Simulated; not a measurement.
What HF and r²SCAN cost for C4H9N3Si

C4H9N3Si (SMILES CCn1nncc1[SiH3]) has 17 atoms, and is taken here as neutral and with spin multiplicity 1. A run at the r²SCAN-D4/def2-SVP level (161 basis functions) took 2.6 s, on 4 threads of an Arm Neoverse V1.

Neighbour distances include: Si–C 1.87 Å, N–N 1.28 to 1.32 Å, C–N 1.34 to 1.44 Å, C–C 1.39 to 1.53 Å. Single points, computed with an electronic-structure code. Hardware for each run: 4 threads of an Arm Neoverse V1.

Method     Basis                     Energy (hartree)  Wall time  Notes
r²SCAN-D4  def2-SVP (161 functions)  −611.01472        2.6 s      no search from other starts
HF         STO-3G (53 functions)     −601.66909        0.24 s

No cost ratio is given, since the runs differ in settings.

The r²SCAN-D4/def2-SVP run was launched with:
    dft run input.yaml --threads 4 --pin off --max-ram 7830MiB --events-out events.jsonl --progress --plain --runs-dir runs

Times are wall-clock times, each measured once on a shared host, where other jobs can slow it. The program was a development build of December 2026, and later builds may differ in speed. Unless noted, its times include a search for a lower state from other starts. The results hold for the settings shown, and need not be converged.
